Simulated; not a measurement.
What PBE0 and CCSD(T) cost for GaAlSbNH4

GaAlSbNH4 has 8 atoms, and is taken here as neutral and with spin multiplicity 3, which need not be its ground state. A run at the CCSD(T)/def2-SVP level (110 basis functions) finished in 70 s, on 2 threads of an Arm Neoverse V2.

Neighbour distances include: Ga–Sb 3.09 Å, Al–Sb 2.74 Å, Ga–Al 2.73 Å, Ga–N 2.24 Å. Single points, computed with an electronic-structure code. Settings: unrestricted; core potential. Each one ran with 2 threads of an Arm Neoverse V2.

Method   Basis                       Energy (hartree)  Correlation energy (hartree)  Dipole (D)  Wall time  Notes
PBE0     def2-TZVPD (226 functions)  −2464.34753       –                             2.78        32 s       also forces
MP2      def2-TZVPP (227 functions)  −2462.12925       −0.82626                      –           20 s       19 frozen orbitals
CCSD(T)  def2-SVP (110 functions)    −2461.47715       −0.58162                      –           70 s       19 frozen orbitals

No ratio to PBE0/def2-TZVPD is drawn for MP2/def2-TZVPP or CCSD(T)/def2-SVP, since the runs differ in settings.

The CCSD(T)/def2-SVP run was launched with:
    dft run input.yaml --threads 2 --pin off --max-ram 4350MiB --events-out events.jsonl --progress --plain --runs-dir runs

Each time is the wall time of a single run on a shared host, where other jobs can slow it. The times of the program are those of a development build of December 2026. Unless noted, its times include a search for a lower state from other starts. The results hold for the settings shown, and need not be converged.
